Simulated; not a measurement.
# What PBEsol and r²SCAN cost for SnGe7

The system is a periodic cell of composition SnGe7. A run at the r²SCAN level (64 atoms, 1×1×1 shifted k mesh) finished in 12 s, on one NVIDIA H100 GPU and 4 threads of an AMD EPYC 7R13 (Zen 3).

Cell: 64 atoms, space group P1, edges of 11.569 Å, angles of 90°, 24.19 Å³ per atom. Single point with forces, populations and analysis of states, computed with an electronic-structure code. Settings: plane waves to 500 eV with PAW; a 1×1×1 shifted k mesh; no spin polarisation; symmetry off. r²SCAN took 12 s on one NVIDIA H100 GPU and 4 threads of an AMD EPYC 7R13 (Zen 3). Result: gap 0.71 eV, largest force 0.047 eV/Å.

Starting cell: 64 atoms, space group P1, edges of 11.559 Å, angles of 90°, 24.13 Å³ per atom. Relaxation of the atoms and part of the cell, computed with an electronic-structure code. Further output: populations. Settings: plane waves to 420 eV with PAW; a 1×1×1 shifted k mesh; no spin polarisation; symmetry off. PBEsol took 11 s on one NVIDIA H100 GPU and 4 threads of an AMD EPYC 7R13 (Zen 3). Result: relaxed volume 24.19 Å³/atom, gap 0.35 eV.

The r²SCAN run was launched with `dft run in.yaml --threads 4 --pin off --max-ram 42750MiB --runs-dir r --events-out ev --progress --plain --backend cuda --devices 0, --max-vram 37GiB`.

Each time is the wall time of a single run on a shared host, where other jobs can slow it. Other jobs may have used the GPU too. The times of the program are those of a development build of December 2026. Gaps are read on the k mesh, which can miss the band edges. Results belong to these settings; their convergence is not shown here.
